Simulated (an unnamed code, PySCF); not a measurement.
How long does CCSD(T) take for C5H7BOS?

C5H7BOS (SMILES Bc1cc(OC)cs1) has 15 atoms, and is taken here as neutral and with spin multiplicity 1. A run at the CCSD(T)/def2-SVP level (151 basis functions) took 83 s in the unnamed code, on 2 threads of an Arm Neoverse V1.

Neighbour distances include: C–S 1.71 to 1.75 Å, C–O 1.35 to 1.41 Å, C–C 1.39 to 1.42 Å, B–C 1.52 Å. Single points, computed with the unnamed code. Each run used 2 threads of an Arm Neoverse V1.

Method   Basis                       Energy (hartree)  Correlation energy (hartree)  Wall time  Notes
MP2      def2-TZVPP (357 functions)  −691.88837        −1.31485                      26 s       12 frozen orbitals
CCSD(T)  def2-SVP (151 functions)    −691.26362        −1.16189                      83 s       12 frozen orbitals

No ratio is drawn from the two times, since the runs differ in settings.

Another geometry was used too. Neighbour distances include: C–S 1.71 to 1.74 Å, C–O 1.34 to 1.40 Å, C–C 1.39 to 1.42 Å, B–C 1.52 Å. TDDFT calculation with polarisability, run with PySCF 2.14.0 (with in-house routines). Settings: def2-SVPD (226 functions); density fitting; continuum solvent, cyclohexane; PBE0 (6 singlets). Result: lowest singlet excitation 3.83 eV, HOMO–LUMO gap 4.58 eV.

Another geometry was used too. Neighbour distances include: C–S 1.71 to 1.75 Å, C–O 1.36 to 1.41 Å, C–C 1.37 to 1.41 Å, B–C 1.52 Å. Single point, computed with the unnamed code. Settings: def2-SVP (151 functions); no search from other starts. r²SCAN-D4 took 4.5 s on 2 threads of an Arm Neoverse V1. Result: energy −692.43520 hartree, HOMO–LUMO gap 3.13 eV.

The CCSD(T)/def2-SVP run was launched with:
    dft run input.yaml --threads 2 --pin off --max-ram 5220MiB --events-out events.jsonl --progress --plain --runs-dir runs

Times are wall-clock times, each measured once on a shared host, where other jobs can slow it. The times of the unnamed code are those of a development build of December 2026. Unless noted, its times include a search for a lower state from other starts. Results belong to these settings; their convergence is not shown here.
